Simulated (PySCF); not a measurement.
What PBE and PBE0 cost for TbN4H8

TbN4H8 has 13 atoms, and is taken here with a charge of −1 and with spin multiplicity 1. A run at the PBE0 level (129 basis functions) needed 11 s in PySCF, on 2 threads of an Arm Neoverse V1, building on an earlier run. Every run below took under a minute.

Neighbour distances: Tb–N 2.28 Å, N–H 1.03 Å. Single points with forces, computed with PySCF 2.14.0. Settings: Tb lcecp-1-SVP with ECP54, N def2-SVP, H def2-SVP (129 functions); density fitting; 8 f electrons in the core, outside the multiplicity; started from an earlier run. Hardware for each run: 2 threads of an Arm Neoverse V1.

Method  Energy (hartree)  HOMO–LUMO gap (eV)  Wall time
PBE     −260.02847        3.11                10 s
HF      −258.45787        10.40               4.7 s
PBE0    −260.02245        5.09                11 s
TPSSh   −260.28999        4.14                16 s

No ratio to PBE is drawn for PBE0 or TPSSh, because of a start from an earlier run. The highest filled level lies above zero in at least one run, where the extra charge is then held only by the finite basis.

The PBE0 run was launched with:
    OMP_NUM_THREADS=2 python run.py

Each time is the wall time of a single run on a host shared with other jobs, which makes it rough. The results hold for the settings shown, and need not be converged.
